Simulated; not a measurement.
How long does r²SCAN take for TlB3P4?

The system is a crystal of composition TlB3P4. A relaxation of cell and atoms at the r²SCAN+rVV10 level (8 atoms, 8×8×8 k mesh) took 2.5 min, on 4 threads of an Arm Neoverse V1.

Starting cell: 8 atoms, space group R-3m, edges of 13.217 Å, angles of 13.8°, 14.34 Å³ per atom. Relaxation of cell and atoms, run with an electronic-structure code. Settings: plane waves to 500 eV with PAW; an 8×8×8 k mesh; no spin polarisation. r²SCAN+rVV10 took 2.5 min on 4 threads of an Arm Neoverse V1. Result: relaxed volume 15.64 Å³/atom, no gap.

Starting cell: 8 atoms, space group R-3m, edges of 13.379 Å, angles of 17.4°, 23.27 Å³ per atom. Relaxation of cell and atoms, computed with an electronic-structure code. Further output: fields on a grid. Settings: plane waves to 420 eV with PAW; a 6×6×6 k mesh; no spin polarisation. PBEsol took 50 s on 4 threads of an Arm Neoverse V1. Result: relaxed volume 14.34 Å³/atom, no gap.

The r²SCAN+rVV10 run was launched with:
    dft run input.yaml --threads 4 --pin off --max-ram 4608MiB --backend cpu --events-out ev --progress --plain --runs-dir out

Each time is the wall time of a single run on a shared host, where other jobs can slow it. The program was a development build of December 2026, and later builds may differ in speed. Results belong to these settings; their convergence is not shown here.
